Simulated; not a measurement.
How long does r²SCAN take for LiZr2N3?

The system is a crystal of composition LiZr2N3. A relaxation of cell and atoms at the r²SCAN level (12 atoms, 6×6×6 k mesh) finished in 5.7 min, on 1 thread of a virtual AMD Turin (Zen 5).

Starting cell: 12 atoms, space group Cmcm, edges of 6.594, 6.594 and 4.399 Å, angles of 90°, 90° and 60.2°, 13.82 Å³ per atom. Relaxations of cell and atoms, run with an electronic-structure code. Further output: fields on a grid. Settings: no spin polarisation.

Method  Basis        k mesh  Relaxed volume (Å³/atom)  Gap (eV)  Wall time  Hardware
PBE     PAW, 420 eV  6×6×8   13.95                     0.44      6.1 min    1 thread, Arm Neoverse V2
PBEsol  PAW, 420 eV  6×6×6   13.57                     0.33      65 s       4 threads, Arm Neoverse V1
r²SCAN  PAW, 500 eV  6×6×6   13.82                     0.79      5.7 min    1 thread, virtual AMD Turin (Zen 5)

No ratio to PBE is drawn for r²SCAN, since the runs differ in hardware and settings.

The r²SCAN run was launched with:
    dft run input.yaml --threads 1 --pin off --max-ram 3072MiB --backend cpu --events-out ev --progress --plain --runs-dir out

Each time is the wall time of a single run on a shared host, where other jobs can slow it. The program was a development build of December 2026, and later builds may differ in speed. Gaps are read on the k mesh, which can miss the band edges. The results hold for the settings shown, and need not be converged.
